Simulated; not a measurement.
# How long does r²SCAN take for CaZrMo2B3?

The system is a crystal of composition CaZrMo2B3. A run at the r²SCAN level (7 atoms, 12×12×4 k mesh) finished in 46 s, on 1 thread of an AMD EPYC 7R43 (Zen 3). Every run below took under a minute.

Cell: 7 atoms, space group P3m1, edges of 3.160, 3.160 and 11.689 Å, angles of 90°, 90° and 120°, 14.44 Å³ per atom. Single points with forces and stress, run with an electronic-structure code. Settings: no spin polarisation. Hardware for each run: 1 thread of an AMD EPYC 7R43 (Zen 3).
- PBE (plane waves to 420 eV with PAW; 6×6×2 mesh): 4.5 s; no gap, pressure 0.1 GPa, largest force 0.127 eV/Å
- r²SCAN (plane waves to 500 eV with PAW; 12×12×4 mesh): 46 s; no gap, pressure −0.9 GPa, largest force 0.136 eV/Å

No cost ratio is given, since the runs differ in settings.

The r²SCAN run was launched with `dft run input.yaml --threads 1 --pin off --max-ram 2560MiB --backend cpu --events-out ev --progress --plain --runs-dir out`.

Times are wall-clock times, each measured once on a host shared with other jobs, which makes it rough. The program was a development build of December 2026, and later builds may differ in speed. Results belong to these settings; their convergence is not shown here.
